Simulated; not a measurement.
# Timings for SbF6: LDA, CCSD(T) and more

SbF6 (SMILES [F][Sb-]([F])([F])([F])([F])[F]) has 7 atoms, and is taken here with a charge of −1 and with spin multiplicity 1. A run at the CCSD(T)/def2-SVPD level (170 basis functions) needed 2.2 min, on 4 threads of an Arm Neoverse V2.

Neighbour distances: Sb–F 1.90 Å. Single points, run with an electronic-structure code. Settings: core potential. Each run used 4 threads of an Arm Neoverse V2.

| Method | Basis | Energy (hartree) | Correlation energy (hartree) | HOMO–LUMO gap (eV) | Wall time | Notes |
| --- | --- | --- | --- | --- | --- | --- |
| LDA | def2-TZVPPD (296 functions) | −835.71862 | – | 5.92 | 1.8 s |  |
| BLYP-D4 | def2-TZVPPD (296 functions) | −839.78793 | – | 5.96 | 3.6 s |  |
| B97M-V | def2-TZVPPD (296 functions) | −839.66082 | – | 7.04 | 13 s |  |
| r²SCAN-D4 | def2-TZVPPD (296 functions) | −839.72783 | – | 6.91 | 7.5 s | also forces |
| HSE06-D4 | def2-TZVPPD (296 functions) | −839.27452 | – | 8.36 | 6.0 s |  |
| PBE0-D4 | def2-TZVPPD (296 functions) | −839.30067 | – | 9.13 | 5.5 s |  |
| ωB97X-V | def2-TZVPPD (296 functions) | −839.64643 | – | 13.55 | 13 s |  |
| PBE-QIDH | def2-TZVPPD (296 functions) | −839.04210 | – | – | 12 s | 10 frozen orbitals |
| MP2 | def2-TZVPPD (296 functions) | −838.30376 | −1.89702 | – | 8.5 s | 10 frozen orbitals |
| RPA@PBE | def2-TZVPPD (296 functions) | −839.04162 | −2.75769 | – | 13 s | 10 frozen orbitals |
| CCSD(T) | def2-SVPD (170 functions) | −837.03422 | −1.39030 | – | 2.2 min | 10 frozen orbitals |

On like hardware and at like settings, PBE-QIDH/def2-TZVPPD took about 6.6 times as long as LDA/def2-TZVPPD, MP2/def2-TZVPPD about 4.9 times and RPA@PBE/def2-TZVPPD about 7.4 times. No ratio to LDA/def2-TZVPPD is drawn for r²SCAN-D4/def2-TZVPPD or CCSD(T)/def2-SVPD, since the runs differ in settings.

The CCSD(T)/def2-SVPD run was launched with `dft run in.yaml --threads 4 --pin off --events-out ev --progress --plain --max-ram 11315MiB`.

Each time is the wall time of a single run on a host shared with other jobs, which makes it rough. The program was a development build of December 2026, and later builds may differ in speed. Unless noted, its times include a search for a lower state from other starts. The results hold for the settings shown, and need not be converged.
